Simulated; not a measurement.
# The cost of calculations on InNH2OCl

InNH2OCl has 6 atoms, and is taken here with a charge of +1 and with spin multiplicity 1. A run at the r²SCAN-D4/def2-SVP level (82 basis functions) took 0.72 s, on 2 threads of an Intel Xeon 6975P-C (Granite Rapids).

Neighbour distances: In–O 2.31 Å, N–O 1.25 Å, Cl–H 1.29 Å, N–H 1.05 Å. No bond of normal length joins HCl and InNHO, which come within 2.18 Å. Single points, run with an electronic-structure code. Each one ran with 2 threads of an Intel Xeon 6975P-C (Granite Rapids).

| Method | Basis | Energy (hartree) | HOMO–LUMO gap (eV) | Wall time | Notes |
| --- | --- | --- | --- | --- | --- |
| r²SCAN-D4 | def2-SVP (82 functions) | −780.91414 | 1.96 | 0.72 s | no search from other starts; core potential |
| HF | STO-3G (48 functions) | −6265.91795 | – | 0.32 s |  |

No cost ratio is given, since the runs differ in settings.

The r²SCAN-D4/def2-SVP run was launched with `dft run input.yaml --threads 2 --pin off --max-ram 4350MiB --events-out events.jsonl --progress --plain --runs-dir runs`.

Each time is the wall time of a single run on a shared host, where other jobs can slow it. The program was a development build of December 2026, and later builds may differ in speed. Unless noted, its times include a search for a lower state from other starts. Results belong to these settings; their convergence is not shown here.
